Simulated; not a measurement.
# C3H10BOP at 2 levels of theory: results, times and hardware

C3H10BOP (SMILES [PH3+][BH2-]OC1CC1) has 16 atoms, and is taken here as neutral and with spin multiplicity 1. A run at the r²SCAN-D4/def2-SVP level (138 basis functions) needed 1.8 s, on 4 threads of an Arm Neoverse V1. Every run below took under ten seconds.

Neighbour distances include: B–P 1.97 Å, C–O 1.38 Å, B–O 1.48 Å, C–C 1.50 Å. Single points, run with an electronic-structure code. Each run used 4 threads of an Arm Neoverse V1.
- r²SCAN-D4 (def2-SVP, 138 functions; no search from other starts): 1.8 s; energy −561.28598 hartree
- HF (STO-3G, 44 functions): 0.16 s; energy −553.12020 hartree

No cost ratio is given, since the runs differ in settings.

The r²SCAN-D4/def2-SVP run was launched with `dft run input.yaml --threads 4 --pin off --max-ram 7830MiB --events-out events.jsonl --progress --plain --runs-dir runs`.

Each time is the wall time of a single run on a shared host, where other jobs can slow it. The program was a development build of December 2026, and later builds may differ in speed. Unless noted, its times include a search for a lower state from other starts. The results hold for the settings shown, and need not be converged.
